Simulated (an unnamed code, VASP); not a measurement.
# Timings for AgGa15As16: PBE and more

The system is a supercell of composition AgGa15As16. A run at the HSE06 level (32 atoms, 1×1×1 shifted k mesh) finished in VASP.

Cell: 32 atoms, edges of 9.812 Å, angles of 109.5°, 22.72 Å³ per atom. Single points with forces, computed with the unnamed code. Settings: a 1×1×1 shifted k mesh; spin-polarised; total moment held. Hardware for each run: one NVIDIA H100 GPU and 2 threads of an AMD EPYC 7R13 (Zen 3).

| Method | Basis | Gap (eV) | Largest force (eV/Å) | Net moment (μB) | Wall time |
| --- | --- | --- | --- | --- | --- |
| LDA | PAW (an earlier set), 420 eV | 0.10 | 0.086 | 2.00 | 3.3 s |
| PBE | PAW (an earlier set), 550 eV | 0.12 | 0.013 | 2.00 | 3.1 s |
| r²SCAN | PAW (an earlier set), 500 eV | 0.18 | 0.107 | 2.00 | 3.6 s |

No ratio to PBE is drawn for r²SCAN, since the runs differ in settings.

Cell: 32 atoms, edges of 9.812 Å, angles of 109.5°, 22.72 Å³ per atom. Its atoms' positions may differ from those above. Single points with forces, stress and fields on a grid, run with VASP 6.6.1. Settings: plane waves to 400 eV with PAW (Ag, As, Ga_d); a 1×1×1 shifted k mesh; no spin polarisation; symmetry off.

| Method | Pressure (GPa) | Largest force (eV/Å) | Notes |
| --- | --- | --- | --- |
| PBE | 3.5 | 0.032 |  |
| HSE06 | 0.8 | 0.076 | PRECFOCK = Fast |

Another structure of this composition, at the start: 32 atoms, edges of 9.814 Å, angles of 109.5°, 22.74 Å³ per atom. Relaxation of the atoms, run with the unnamed code. Further output: fields on a grid. Settings: plane waves to 500 eV with PAW; a 2×2×2 shifted k mesh; no spin polarisation. r²SCAN took 3.3 min on 8 threads of an Intel Xeon Platinum 8488C (Sapphire Rapids). Result: no gap.

Each step of the HSE06 run was launched with `mpirun -np 1 vasp_std > vasp.out`.

Times are wall-clock times, each measured once on a shared host, where other jobs can slow it. Other jobs may have used the GPU too. The times of the unnamed code are those of a development build of December 2026. With spin, its times can include a search for a lower state. Gaps lie between the cell's highest filled and lowest empty level on the k mesh. The 1×1×1 mesh is coarse, and a denser one would cost more. The results hold for the settings shown, and need not be converged.
